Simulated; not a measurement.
# C2H8AgP: results and run times by method

C2H8AgP has 12 atoms, and is taken here with a charge of +1 and with spin multiplicity 2. A run at the PBE0-D4/def2-TZVP level (187 basis functions) finished in 14 s, on 4 threads of an Intel Xeon at 2.5 GHz, building on an earlier run. Every run below took under a minute.

Neighbour distances include: Ag–P 2.42 Å, C–P 1.83 Å, Ag–H 1.65 Å, P–H 1.42 Å. Single points, run with an electronic-structure code. Settings: def2-TZVP (187 functions); unrestricted; no search from other starts; core potential; started from an earlier run. Each one ran with 4 threads of an Intel Xeon at 2.5 GHz.

| Method | Energy (hartree) | Wall time |
| --- | --- | --- |
| PBE-D4 | −568.86623 | 8.5 s |
| r²SCAN-D4 | −569.09982 | 15 s |
| PBE0-D4 | −568.89450 | 14 s |

No ratio to PBE-D4 is drawn for r²SCAN-D4 or PBE0-D4, because of a start from an earlier run.

The PBE0-D4 run was launched with `dft run in.yaml --threads 4 --pin off --events-out ev --progress --plain --max-ram 3916MiB`.

Times are wall-clock times, each measured once on a shared host, where other jobs can slow it. The times of the program are those of a development build of December 2026. The results hold for the settings shown, and need not be converged.
